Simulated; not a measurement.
# What LDA and CCSD(T) cost for CH6O2Si2

CH6O2Si2 (SMILES [SiH3]OC1O[SiH2]1) has 11 atoms, and is taken here as neutral and with spin multiplicity 1. A run at the CCSD(T)/def2-TZVPP level (261 basis functions) took 2.9 min, on 4 threads of an Arm Neoverse V2. Every run below took under five minutes.

Neighbour distances include: Si–O 1.65 to 1.67 Å, Si–C 1.83 Å, C–O 1.38 to 1.43 Å, Si–H 1.48 to 1.49 Å. Single points, computed with an electronic-structure code. Each run used 4 threads of an Arm Neoverse V2.

| Method | Basis | Energy (hartree) | Correlation energy (hartree) | HOMO–LUMO gap (eV) | Dipole (D) | Wall time | Notes |
| --- | --- | --- | --- | --- | --- | --- | --- |
| LDA | def2-TZVPP (261 functions) | −767.47106 | – | 4.38 | – | 1.4 s |  |
| BLYP-D4 | def2-TZVPP (261 functions) | −771.21819 | – | 4.42 | – | 2.3 s |  |
| B97M-V | def2-TZVPP (261 functions) | −771.05586 | – | 4.88 | – | 10 s |  |
| r²SCAN-D4 | def2-TZVPP (261 functions) | −771.10165 | – | 4.90 | 2.17 | 5.5 s | also forces |
| BHLYP-D4 | def2-TZVPP (261 functions) | −771.16087 | – | 8.50 | – | 3.5 s |  |
| HSE06-D4 | def2-TZVPP (261 functions) | −770.77714 | – | 5.71 | – | 3.5 s |  |
| PBE0-D4 | def2-TZVPP (261 functions) | −770.79985 | – | 6.49 | – | 3.2 s |  |
| B2PLYP | def2-TZVPP (261 functions) | −770.87485 | – | – | – | 6.0 s | 13 frozen orbitals |
| MP2 | def2-QZVPP (491 functions) | −770.03119 | −0.94653 | – | – | 25 s | 13 frozen orbitals |
| RPA@PBE | def2-TZVPP (261 functions) | −770.44091 | −1.45972 | – | – | 6.0 s | 13 frozen orbitals |
| CCSD(T) | def2-TZVPP (261 functions) | −770.01274 | −0.95601 | – | – | 2.9 min | 13 frozen orbitals |

On like hardware and at like settings, B2PLYP/def2-TZVPP took about 4.3 times as long as LDA/def2-TZVPP, RPA@PBE/def2-TZVPP about 4.3 times and CCSD(T)/def2-TZVPP about 120 times. No ratio to LDA/def2-TZVPP is drawn for r²SCAN-D4/def2-TZVPP or MP2/def2-QZVPP, since the runs differ in settings.

The CCSD(T)/def2-TZVPP run was launched with `dft run in.yaml --threads 4 --pin off --events-out ev --progress --plain --max-ram 10444MiB`.

Each time is the wall time of a single run on a shared host, where other jobs can slow it. The program was a development build of December 2026, and later builds may differ in speed. Unless noted, its times include a search for a lower state from other starts. The results hold for the settings shown, and need not be converged.
